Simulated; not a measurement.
The cost of calculations on CFSSi

CFSSi (SMILES F[Si]#C[S-]) has 4 atoms, and is taken here with a charge of −1 and with spin multiplicity 3, which need not be its ground state. A run at the CCSD(T)/def2-SVPD level (94 basis functions) needed 30 s, on 1 thread of an Arm Neoverse V1. Every run below took under a minute.

Neighbour distances: Si–F 1.73 Å, C–S 1.63 Å, Si–C 1.80 Å. Single points, run with an electronic-structure code. Settings: unrestricted. Each one ran with 1 thread of an Arm Neoverse V1.

Method   Basis                        Energy (hartree)  Correlation energy (hartree)  Wall time  Notes
PBE0     def2-TZVPD (166 functions)   −825.33695        –                             13 s       also forces
MP2      def2-TZVPPD (176 functions)  −824.52199        −0.66058                      12 s       12 frozen orbitals
CCSD(T)  def2-SVPD (94 functions)     −824.04886        −0.58576                      30 s       12 frozen orbitals

No ratio to PBE0/def2-TZVPD is drawn for MP2/def2-TZVPPD or CCSD(T)/def2-SVPD, since the runs differ in settings.

The CCSD(T)/def2-SVPD run was launched with:
    dft run input.yaml --threads 1 --pin off --max-ram 2610MiB --events-out events.jsonl --progress --plain --runs-dir runs

Times are wall-clock times, each measured once on a host shared with other jobs, which makes it rough. The times of the program are those of a development build of December 2026. Unless noted, its times include a search for a lower state from other starts. The results hold for the settings shown, and need not be converged.
